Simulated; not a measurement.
# How long does CCSD(T) take for Si2HS?

Si2HS has 4 atoms, and is taken here as neutral and with spin multiplicity 2. A run at the CCSD(T)/def2-TZVPP level (140 basis functions) needed 14 s, on 2 threads of an Arm Neoverse V1. Every run below took under a minute.

Neighbour distances: Si–S 1.93 Å, Si–Si 2.23 Å, Si–H 1.57 Å. Single points, run with an electronic-structure code. Settings: def2-TZVPP (140 functions); unrestricted. Each one ran with 2 threads of an Arm Neoverse V1.
- PBE-D4: 2.3 s; energy −977.30749 hartree
- r²SCAN-D4: 7.5 s; energy −977.68318 hartree
- B3LYP-D4: 4.1 s; energy −977.82159 hartree
- PBE0-D4: 4.1 s; energy −977.38183 hartree
- ωB97M-V: 13 s; energy −977.69653 hartree
- CCSD(T) (15 frozen orbitals): 14 s; energy −976.38533 hartree, correlation energy −0.43160 hartree

No ratio to PBE-D4 is drawn for the higher levels, because of different settings or searches for a lower state.

The CCSD(T) run was launched with `dft run in.yaml --threads 2 --pin off --events-out ev --progress --plain --max-ram 4352MiB`.

Each time is the wall time of a single run on a shared host, where other jobs can slow it. The times of the program are those of a development build of December 2026. Unless noted, its times include a search for a lower state from other starts. Results belong to these settings; their convergence is not shown here.
